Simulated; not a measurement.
# The cost of calculations on GaSi71N95

The system is a supercell of composition GaSi71N95. A run at the HSE06 level (167 atoms, 1×1×1 k mesh) finished in 3.5 min, on 8 threads of an Intel Xeon Platinum 8488C (Sapphire Rapids). Every run below took under five minutes.

Cell: 167 atoms, edges of 13.273, 13.273 and 11.705 Å, angles of 90°, 90° and 120°, 10.69 Å³ per atom. Single points with forces, computed with an electronic-structure code. Settings: no spin polarisation. Each run used 8 threads of an Intel Xeon Platinum 8488C (Sapphire Rapids).

| Method | Basis | k mesh | Gap (eV) | Largest force (eV/Å) | Wall time |
| --- | --- | --- | --- | --- | --- |
| PBE | PAW (an earlier set), 420 eV | 1×1×1 shifted | 2.82 | 0.029 | 20 s |
| r²SCAN | PAW (an earlier set), 500 eV | 1×1×1 | 3.05 | 0.315 | 17 s |
| HSE06 | PAW (an earlier set), 420 eV | 1×1×1 | 3.91 | 0.384 | 3.5 min |

No ratio to PBE is drawn for r²SCAN or HSE06, since the runs differ in settings.

The HSE06 run was launched with `dft run input.yaml --threads 8 --pin off --max-ram 19783MiB --backend cpu --events-out ev --progress --plain --runs-dir out`.

Each time is the wall time of a single run on a host shared with other jobs, which makes it rough. The program was a development build of December 2026, and later builds may differ in speed. Gaps lie between the cell's highest filled and lowest empty level on the k mesh. The results hold for the settings shown, and need not be converged.
